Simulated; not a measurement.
C2H5GaGe at 2 levels of theory: results, times and hardware

C2H5GaGe has 9 atoms, and is taken here as neutral and with spin multiplicity 1. A run at the r²SCAN-D4/def2-SVP level (117 basis functions) finished in 2.2 s, on 2 threads of an Intel Xeon Platinum 8375C (Ice Lake). Every run below took under ten seconds.

Neighbour distances include: Ga–Ge 2.56 Å, Ge–C 1.99 Å, C–C 1.33 Å, Ga–H 1.64 to 1.66 Å. Single points, run with an electronic-structure code. Hardware for each run: 2 threads of an Intel Xeon Platinum 8375C (Ice Lake).

Method     Basis                     Energy (hartree)  HOMO–LUMO gap (eV)  Wall time  Notes
r²SCAN-D4  def2-SVP (117 functions)  −4080.35241       1.25                2.2 s      no search from other starts
HF         STO-3G (51 functions)     −4030.21218       –                   2.1 s

No ratio is drawn from the two times, since the runs differ in settings.

The r²SCAN-D4/def2-SVP run was launched with:
    dft run input.yaml --threads 2 --pin off --max-ram 4350MiB --events-out events.jsonl --progress --plain --runs-dir runs

Each time is the wall time of a single run on a shared host, where other jobs can slow it. The times of the program are those of a development build of December 2026. Unless noted, its times include a search for a lower state from other starts. Results belong to these settings; their convergence is not shown here.
